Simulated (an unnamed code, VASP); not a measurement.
# NaH13O7: results and run times by method

The system is a disordered cell of composition NaH13O7. A relaxation of the atoms at the r²SCAN level (21 atoms, 1×1×1 k mesh) finished in 3.7 min in the unnamed code, on 1 thread of an Arm Neoverse V1.

Starting cell: 21 atoms, edges of 6.628 Å, angles of 90°, 13.87 Å³ per atom. Relaxation of the atoms, computed with the unnamed code. Settings: plane waves to 500 eV with PAW; a 1×1×1 k mesh; no spin polarisation. r²SCAN took 3.7 min on 1 thread of an Arm Neoverse V1. Result: gap 3.82 eV.

Another structure of this composition: 21 atoms, edges of 6.269 Å, angles of 90°, 11.73 Å³ per atom. Single point with forces and stress, computed with VASP 6.6.1. Settings: plane waves to 520 eV with PAW (H, Na_pv, O); a 1×1×1 k mesh; no spin polarisation; PBE-D3(BJ). Result: pressure −0.5 GPa, largest force 0.181 eV/Å.

The r²SCAN run was launched with `dft run input.yaml --threads 1 --pin off --max-ram 3072MiB --backend cpu --events-out ev --progress --plain --runs-dir out`.

Times are wall-clock times, each measured once on a shared host, where other jobs can slow it. The times of the unnamed code are those of a development build of December 2026. Gaps lie between the cell's highest filled and lowest empty level on the k mesh. The 1×1×1 mesh is coarse, and a denser one would cost more. Results belong to these settings; their convergence is not shown here.
